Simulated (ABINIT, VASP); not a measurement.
# The cost of calculations on Cl

The system is a crystal of composition Cl. A run at the G₀W₀@PBEsol level (2 atoms, 4×4×3 k mesh) needed 15 min in ABINIT, on 1 thread of an Arm Neoverse V1.

Cell: 2 atoms, space group P6/mmm, edges of 4.470, 4.470 and 6.247 Å, angles of 90°, 90° and 120°, 54.05 Å³ per atom. Single points, run with ABINIT 10.8.3 (patched build). Settings: plane waves to 789 eV with PseudoDojo NC SR PBEsol v0.4 stringent; no spin polarisation. Hardware for each run: 1 thread of an Arm Neoverse V1.
- PBEsol (5×5×4 mesh; also forces and stress): 33 s; gap 2.21 eV, pressure −0.3 GPa, largest force 0.327 eV/Å
- G₀W₀@PBEsol (4×4×3 mesh; 116 bands; screening to 136 eV; Godby-Needs plasmon pole): 15 min; gap 7.61 eV

No ratio is drawn from the two times, since the runs differ in settings. The 7.61 eV of G₀W₀@PBEsol is a quasiparticle gap; its starting point has 2.38 eV.

Starting cell: 1 atom, space group P6/mmm, edges of 3.294, 3.294 and 3.077 Å, angles of 90°, 90° and 120°, 28.91 Å³ per atom. Relaxations of cell and atoms, run with VASP 6.6.1. Settings: a 6×6×6 k mesh; no spin polarisation.
- PBEsol (plane waves to 500 eV with PAW (Cl)): relaxed volume 31.13 Å³/atom, no gap
- r²SCAN (plane waves to 600 eV with PAW (Cl)): relaxed volume 28.90 Å³/atom, no gap

The G₀W₀@PBEsol run was launched with `abinit run.abi > log 2>&1`.

Each time is the wall time of a single run on a host shared with other jobs, which makes it rough. Gaps are read on the k mesh, which can miss the band edges. Results belong to these settings; their convergence is not shown here.
